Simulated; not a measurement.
CH5GaO2: results and run times by method

CH5GaO2 (SMILES O[CH2][GaH][OH]) has 9 atoms, and is taken here as neutral and with spin multiplicity 1. A run at the CCSD(T)/def2-TZVPP level (211 basis functions) finished in 85 s, on 4 threads of an Arm Neoverse V2. Every run below took under five minutes.

Neighbour distances include: Ga–O 1.79 Å, Ga–C 1.99 Å, C–O 1.43 Å, Ga–H 1.56 Å. Single points, run with an electronic-structure code. Each run used 4 threads of an Arm Neoverse V2.

Method     Basis                       Energy (hartree)  Correlation energy (hartree)  HOMO–LUMO gap (eV)  Dipole (D)  Wall time  Notes
LDA        def2-TZVPP (211 functions)  −2112.01811       –                             3.92                –           0.90 s
BLYP-D4    def2-TZVPP (211 functions)  −2116.54294       –                             3.96                –           1.5 s
B97M-V     def2-TZVPP (211 functions)  −2116.08937       –                             4.44                –           7.0 s
r²SCAN-D4  def2-TZVPP (211 functions)  −2116.39887       –                             4.56                2.09        3.7 s      also forces
BHLYP-D4   def2-TZVPP (211 functions)  −2116.38367       –                             8.19                –           2.1 s
HSE06-D4   def2-TZVPP (211 functions)  −2116.03692       –                             5.41                –           2.2 s
PBE0-D4    def2-TZVPP (211 functions)  −2116.04697       –                             6.18                –           2.0 s
PBE-QIDH   def2-TZVPP (211 functions)  −2115.68072       –                             –                   –           3.7 s      12 frozen orbitals
MP2        def2-QZVPP (410 functions)  −2115.07933       −1.19098                      –                   –           15 s       12 frozen orbitals
RPA@PBE    def2-TZVPP (211 functions)  −2115.16215       −1.39033                      –                   –           6.0 s      12 frozen orbitals
CCSD(T)    def2-TZVPP (211 functions)  −2114.77871       −0.94026                      –                   –           85 s       12 frozen orbitals

At the same numerical settings on the same kind of machine, PBE-QIDH/def2-TZVPP took about 2.4 times as long as BLYP-D4/def2-TZVPP, RPA@PBE/def2-TZVPP about 4.0 times and CCSD(T)/def2-TZVPP about 57 times. No ratio to BLYP-D4/def2-TZVPP is drawn for r²SCAN-D4/def2-TZVPP or MP2/def2-QZVPP, since the runs differ in settings.

The CCSD(T)/def2-TZVPP run was launched with:
    dft run in.yaml --threads 4 --pin off --events-out ev --progress --plain --max-ram 10444MiB

Each time is the wall time of a single run on a shared host, where other jobs can slow it. The program was a development build of December 2026, and later builds may differ in speed. Unless noted, its times include a search for a lower state from other starts. Results belong to these settings; their convergence is not shown here.
